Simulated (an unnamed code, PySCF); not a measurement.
# SiH4S: results and run times by method

SiH4S has 6 atoms, and is taken here with a charge of −1 and with spin multiplicity 2.

Neighbour distances: Si–S 2.15 Å, S–H 1.33 Å, Si–H 1.45 to 1.46 Å. Single points, computed with the unnamed code. Settings: STO-3G (22 functions); unrestricted. Each run used 1 thread of an Arm Neoverse V1.

| Method | Energy (hartree) | Correlation energy (hartree) | Wall time | Notes |
| --- | --- | --- | --- | --- |
| BLYP | −681.87012 | – | 2.5 s |  |
| PBE | −681.60391 | – | 2.8 s |  |
| r²SCAN | −681.92168 | – | 7.2 s |  |
| HF | −680.72200 | – | 0.18 s |  |
| B3LYP | −681.97352 | – | 2.8 s |  |
| HSE06 | −681.69780 | – | 3.0 s |  |
| PBE0 | −681.71221 | – | 2.4 s |  |
| B2PLYP | −681.62673 | – | 2.9 s | 10 frozen orbitals |
| MP2 | −680.77232 | −0.05031 | 0.18 s | 10 frozen orbitals |
| RPA@PBE | −680.84491 | −0.14214 | 3.9 s | 10 frozen orbitals |
| CCSD(T) | −680.79754 | −0.07553 | 0.30 s | 10 frozen orbitals |
| CCSDT | −680.79773 | −0.07572 | 0.81 s | 10 frozen orbitals |
| CCSDT(Q) | −680.79773 | −0.07573 | 1.1 s | 10 frozen orbitals |
| CCSDTQ | −680.79773 | −0.07573 | 47 s | 10 frozen orbitals |
| full CI | −680.79772 | – | 3.3 s | 10 frozen orbitals |

No ratio to PBE is drawn for the higher levels, because of different settings or searches for a lower state. CCSDTQ lies 0.19 millihartree below CCSD(T).

Another geometry was used too. Neighbour distances: Si–S 2.16 Å, S–H 1.35 Å, Si–H 1.49 Å. Single points, run with PySCF 2.14.0 (with in-house routines). Settings: ma-def2-TZVP (106 functions); unrestricted. Each one ran with 1 thread of an Arm Neoverse V2.

| Method | Energy (hartree) | Correlation energy (hartree) | Notes |
| --- | --- | --- | --- |
| HF | −688.79317 | – | density fitting |
| ωB97X-D3(BJ) | −690.14181 | – | density fitting |
| MP2 | −689.10095 | −0.30776 | 10 frozen orbitals |
| CCSD(T) | −689.15958 | −0.36638 | 10 frozen orbitals |

The highest filled level lies above zero in at least one run, where the extra charge is then held only by the finite basis. MP2 gives 84 % of the correlation energy of CCSD(T). The T1 diagnostic reaches 0.047, so coupled cluster is less dependable here than usual.

The full CI/STO-3G run was launched with `dft run in.yaml --threads 1 --pin off --max-ram 2610MiB --events-out events.jsonl --progress --plain --runs-dir runs`.

Each time is the wall time of a single run on a shared host, where other jobs can slow it. The unnamed code was a development build of December 2026, and later builds may differ in speed. Unless noted, its times include a search for a lower state from other starts. The results hold for the settings shown, and need not be converged.
